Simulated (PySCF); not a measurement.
# The cost of calculations on TmNH3F3

TmNH3F3 has 8 atoms, and is taken here as neutral and with spin multiplicity 1. A run at the B3LYP level (104 basis functions) finished in 5.8 s in PySCF, on 2 threads of an Arm Neoverse V1, building on an earlier run. Every run below took under ten seconds.

Neighbour distances: Tm–F 2.00 Å, Tm–N 2.45 Å, N–H 1.02 Å. Single points with forces, computed with PySCF 2.14.0. Settings: Tm lcecp-1-SVP with ECP58, F def2-SVP, N def2-SVP, H def2-SVP (104 functions); density fitting; 12 f electrons in the core, outside the multiplicity; started from an earlier run. Hardware for each run: 2 threads of an Arm Neoverse V1.

| Method | Energy (hartree) | HOMO–LUMO gap (eV) | Dipole (D) | Wall time |
| --- | --- | --- | --- | --- |
| HF | −392.93186 | 16.28 | 6.19 | 2.9 s |
| B3LYP | −394.96487 | 8.12 | 6.01 | 5.8 s |

No cost ratio is given, because of a start from an earlier run.

The B3LYP run was launched with `OMP_NUM_THREADS=2 python run.py`.

Each time is the wall time of a single run on a shared host, where other jobs can slow it. The results hold for the settings shown, and need not be converged.
